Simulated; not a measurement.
# The cost of calculations on Cs8Pb8Br23Cl

The system is a periodic cell of composition Cs8Pb8Br23Cl. A run at the HSE06 level (40 atoms, 1×1×1 shifted k mesh) finished in 35 s, on one NVIDIA H100 GPU and 2 threads of an AMD EPYC 7R13 (Zen 3). Every run below took under five minutes.

Cell: 40 atoms, space group P1, edges of 11.742, 11.742 and 12.141 Å, angles of 90°, 41.85 Å³ per atom. Single points with forces, populations and analysis of states, run with an electronic-structure code. Settings: plane waves to 420 eV with PAW; a 1×1×1 shifted k mesh; no spin polarisation; symmetry off.
- PBEsol (also stress): 87 s on 2 threads of an AMD EPYC 7R13 (Zen 3); gap 2.91 eV, largest force 0.815 eV/Å
- HSE06: 35 s on one NVIDIA H100 GPU and 2 threads of an AMD EPYC 7R13 (Zen 3); gap 3.73 eV, largest force 0.865 eV/Å

No ratio is drawn from the two times, since the runs differ in hardware and settings. The gap is 0.82 eV wider with HSE06 than with PBEsol. The forces show that the atoms are well away from equilibrium. A busy host probably lengthened the runs of PBEsol and HSE06.

The HSE06 run was launched with `dft run in.yaml --threads 2 --pin off --max-ram 20900MiB --runs-dir r --events-out ev --progress --plain --backend cuda --devices 0, --max-vram 18GiB`.

Each time is the wall time of a single run on a shared host, where other jobs can slow it. Other jobs may have used the GPU too. The program was a development build of December 2026, and later builds may differ in speed. Gaps are read on the k mesh, which can miss the band edges. Results belong to these settings; their convergence is not shown here.
